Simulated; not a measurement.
# GaBSb2 at 3 levels of theory: results, times and hardware

The system is a crystal of composition GaBSb2. A run at the HSE06 level (8 atoms, 4×2×4 k mesh) finished in 9.5 min, on 4 threads of an AMD EPYC (Zen 3). Every run below took under ten minutes.

Cell: 8 atoms, space group Pmn2_1, edges of 3.996, 8.102 and 5.675 Å, angles of 90°, 22.97 Å³ per atom. Single points with forces, stress and bands on a path, run with an electronic-structure code. Settings: no spin polarisation. Each run used 4 threads of an AMD EPYC (Zen 3).

| Method | Basis | k mesh | Gap (eV) | Pressure (GPa) | Largest force (eV/Å) | Wall time | Notes |
| --- | --- | --- | --- | --- | --- | --- | --- |
| PBE | PAW, 420 eV | 6×4×4 | 0.15 | 1.7 | 0.167 | 52 s |  |
| r²SCAN | PAW, 500 eV | 6×4×4 | 0.31 | 0.0 | 0.004 | 44 s |  |
| HSE06 | PAW, 420 eV | 4×2×4 | 0.68 | −0.4 | 0.124 | 9.5 min | also fields on a grid |

No ratio to PBE is drawn for r²SCAN or HSE06, since the runs differ in settings.

Starting cell: 8 atoms, space group Pmn2_1, edges of 4.024, 8.173 and 5.719 Å, angles of 90°, 23.51 Å³ per atom. Relaxation of cell and atoms, computed with an electronic-structure code. Settings: plane waves to 500 eV with PAW; a 6×4×4 k mesh; no spin polarisation. r²SCAN took 3.3 min on 4 threads of an AMD EPYC (Zen 3). Result: relaxed volume 22.97 Å³/atom, gap 0.31 eV.

The HSE06 run was launched with `dft run input.yaml --threads 4 --pin off --max-ram 6451MiB --backend cpu --events-out ev --progress --plain --runs-dir out`.

Times are wall-clock times, each measured once on a host shared with other jobs, which makes it rough. The times of the program are those of a development build of December 2026. Gaps are read on the k mesh, which can miss the band edges. Results belong to these settings; their convergence is not shown here.
